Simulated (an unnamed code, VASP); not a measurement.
# The cost of calculations on In7Al9As9P7

The system is an interface cell of composition In7Al9As9P7. A run at the HSE06 level (32 atoms, 4×4×1 k mesh) finished in 61 s in the unnamed code, on one NVIDIA H100 GPU and 4 threads of an AMD EPYC 7R13 (Zen 3).

Cell: 32 atoms, edges of 4.156, 4.156 and 45.092 Å, angles of 90°. Single points with forces, populations, fields on a grid and analysis of states, computed with the unnamed code. Settings: a 4×4×1 k mesh; no spin polarisation. Each run used one NVIDIA H100 GPU and 4 threads of an AMD EPYC 7R13 (Zen 3).
- r²SCAN (plane waves to 500 eV with PAW): 7.3 s; gap 1.42 eV, largest force 0.077 eV/Å
- HSE06 (plane waves to 420 eV with PAW): 61 s; gap 1.73 eV, largest force 0.031 eV/Å

No cost ratio is given, since the runs differ in settings.

The cell is the same as above. Single point with forces and stress, computed with VASP 6.6.1. Settings: plane waves to 400 eV with PAW (Al, As, In_d, P); a 6×6×1 k mesh; no spin polarisation; PBEsol. Result: gap 0.91 eV, largest force 0.019 eV/Å.

The HSE06 run was launched with `dft run in.yaml --threads 4 --pin off --max-ram 38950MiB --runs-dir r --events-out ev --progress --plain --backend cuda --devices 0, --max-vram 37GiB`.

Each time is the wall time of a single run on a host shared with other jobs, which makes it rough. Other jobs may have used the GPU too. The unnamed code was a development build of December 2026, and later builds may differ in speed. Gaps lie between the cell's highest filled and lowest empty level on the k mesh. Results belong to these settings; their convergence is not shown here.
